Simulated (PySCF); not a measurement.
# What PBE and B3LYP cost for C13H12N2O3

C13H12N2O3 (SMILES COc1ccccc1C=CC=C1NC(=O)NC1=O) has 30 atoms, and is taken here as neutral and with spin multiplicity 1. An NMR calculation at the B3LYP/pcSseg-1 level (366 basis functions) needed 3.0 min in PySCF, on 1 thread of an Intel Xeon Platinum 8375C (Ice Lake).

Neighbour distances include: C–O 1.20 to 1.41 Å, C–N 1.37 to 1.39 Å, C–C 1.35 to 1.48 Å, N–H 1.01 Å. NMR calculations, run with PySCF 2.14.0 (with in-house routines). Settings: pcSseg-1 (366 functions); density fitting. Each run used 1 thread of an Intel Xeon Platinum 8375C (Ice Lake).

| Method | Mean C shielding (ppm) | Mean H shielding (ppm) | HOMO–LUMO gap (eV) | Wall time |
| --- | --- | --- | --- | --- |
| PBE | 55.0 | 25.46 | 2.11 | 4.7 min |
| B3LYP | 51.2 | 25.63 | 3.32 | 3.0 min |
| PBE0 | 57.0 | 25.42 | 3.64 | 3.0 min |

No ratio to PBE is drawn for B3LYP or PBE0, because of possibly different loads on the hosts.

Each time is the wall time of a single run on a host shared with other jobs, which makes it rough. Results belong to these settings; their convergence is not shown here.
